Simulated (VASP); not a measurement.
# The cost of calculations on MnH4

The system is a crystal of composition MnH4. A run at the r²SCAN level (5 atoms, 14×14×4 k mesh) needed 15 min in VASP, with 1 MPI rank on an Intel Xeon.

Cell: 5 atoms, space group C2/m, edges of 2.582, 2.582 and 8.614 Å, angles of 94.5°, 94.5° and 60°, 9.91 Å³ per atom. Single points with forces, stress and populations, run with VASP 6.6.1. Settings: a 14×14×4 k mesh; spin-polarised. Hardware for each run: 1 MPI rank on an Intel Xeon.

| Method | Basis | Gap (eV) | Pressure (GPa) | Largest force (eV/Å) | Net moment (μB) | Wall time | Notes |
| --- | --- | --- | --- | --- | --- | --- | --- |
| PBE | PAW (H, Mn_pv), 500 eV | none | −0.2 | 0.017 | 2.24 | 5.2 min |  |
| r²SCAN | PAW (H, Mn_pv), 550 eV | none | 3.2 | 0.287 | 2.98 | 15 min | also fields on a grid |

No cost ratio is given, since the runs differ in settings. The time of r²SCAN includes a first step with PBE, which took 4.1 min.

Each step of the r²SCAN run was launched with `mpirun -np 1 vasp_std > vasp.out`.

Times are wall-clock times, each measured once on a shared host, where other jobs can slow it. Results belong to these settings; their convergence is not shown here.
